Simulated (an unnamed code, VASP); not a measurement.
Li4RuH6: results and run times by method

The system is a periodic cell of composition Li4RuH6. A run at the r²SCAN level (22 atoms, 6×6×6 k mesh) needed 33 min in VASP, with 1 MPI rank on an Intel Xeon Platinum 8488C (Sapphire Rapids).

Starting cell: 22 atoms, space group R-3c, edges of 5.711 Å, angles of 90.2°, 8.47 Å³ per atom. Relaxation of the atoms, run with the unnamed code. Further output: populations, fields on a grid and field gradients. Settings: plane waves to 420 eV with PAW; a 6×6×6 k mesh; no spin polarisation; PBE. Result: gap 2.38 eV.

Cell: 22 atoms, space group R-3c, edges of 5.711 Å, angles of 90.2°, 8.47 Å³ per atom. Single point with forces, stress and field gradients, run with VASP 6.6.1. Settings: plane waves to 720 eV with PAW (H, Li_sv, Ru_pv); a 6×6×6 k mesh; no spin polarisation. r²SCAN took 33 min with 1 MPI rank on an Intel Xeon Platinum 8488C (Sapphire Rapids). Result: gap 2.80 eV, pressure −0.5 GPa, largest force 0.086 eV/Å.

The time of r²SCAN includes a first step with PBE, which took 7.3 min. A busy host probably lengthened the run of r²SCAN.

Each step of the r²SCAN run was launched with:
    mpirun -np 1 vasp_std > vasp.out

Each time is the wall time of a single run on a shared host, where other jobs can slow it. Gaps are read on the k mesh, which can miss the band edges. The results hold for the settings shown, and need not be converged.
